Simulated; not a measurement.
# What r²SCAN and MP2 cost for AlSiNH3F

AlSiNH3F (SMILES [F][Al]1[NH][SiH2]1) has 7 atoms, and is taken here as neutral and with spin multiplicity 3, which need not be its ground state. A run at the MP2/ANO-RCC-VTZP level (170 basis functions) needed 31 s, on 2 threads of an Arm Neoverse V2. Every run below took under a minute.

Neighbour distances include: Al–Si 2.37 Å, Al–F 1.67 Å, Si–N 1.76 Å, Al–N 1.85 Å. Single point, computed with an electronic-structure code. Settings: def2-SVP (79 functions); unrestricted; no search from other starts. r²SCAN-D4 took 8.1 s on 1 thread of an AMD EPYC (Zen 3). Result: energy −687.87542 hartree.

Another geometry was used too. Neighbour distances include: Al–Si 2.10 Å, Al–F 1.51 Å, Si–N 1.63 Å, Al–N 1.62 Å. The geometry need not be a minimum. Single point, run with an electronic-structure code. Settings: ANO-RCC-VTZP (170 functions); restricted open-shell. MP2 (12 frozen orbitals) took 31 s on 2 threads of an Arm Neoverse V2. Result: energy −688.26389 hartree, correlation energy −0.63032 hartree.

The MP2/ANO-RCC-VTZP run was launched with `dft run in.yaml --threads 2 --pin off --events-out ev --progress --plain --max-ram 4352MiB`.

Times are wall-clock times, each measured once on a shared host, where other jobs can slow it. The times of the program are those of a development build of December 2026. Unless noted, its times include a search for a lower state from other starts. Results belong to these settings; their convergence is not shown here.
